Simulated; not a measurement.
# C2H3BSi: results and run times by method

C2H3BSi (SMILES B1C=C=[SiH]1) has 7 atoms, and is taken here as neutral and with spin multiplicity 1. A run at the r²SCAN-D4/def2-SVP level (75 basis functions) needed 1.6 s, on 1 thread of an AMD EPYC 7R43 (Zen 3). Every run below took under ten seconds.

Neighbour distances include: Si–C 1.89 Å, B–Si 1.89 Å, C–C 1.37 Å, B–C 1.53 Å. Single points, run with an electronic-structure code. Hardware for each run: 1 thread of an AMD EPYC 7R43 (Zen 3).
- r²SCAN-D4 (def2-SVP, 75 functions; no search from other starts): 1.6 s; energy −391.91062 hartree
- HF (STO-3G, 27 functions): 0.18 s; energy −386.28762 hartree

No cost ratio is given, since the runs differ in settings.

The r²SCAN-D4/def2-SVP run was launched with `dft run input.yaml --threads 1 --pin off --max-ram 2610MiB --events-out events.jsonl --progress --plain --runs-dir runs`.

Each time is the wall time of a single run on a host shared with other jobs, which makes it rough. The program was a development build of December 2026, and later builds may differ in speed. Unless noted, its times include a search for a lower state from other starts. The results hold for the settings shown, and need not be converged.
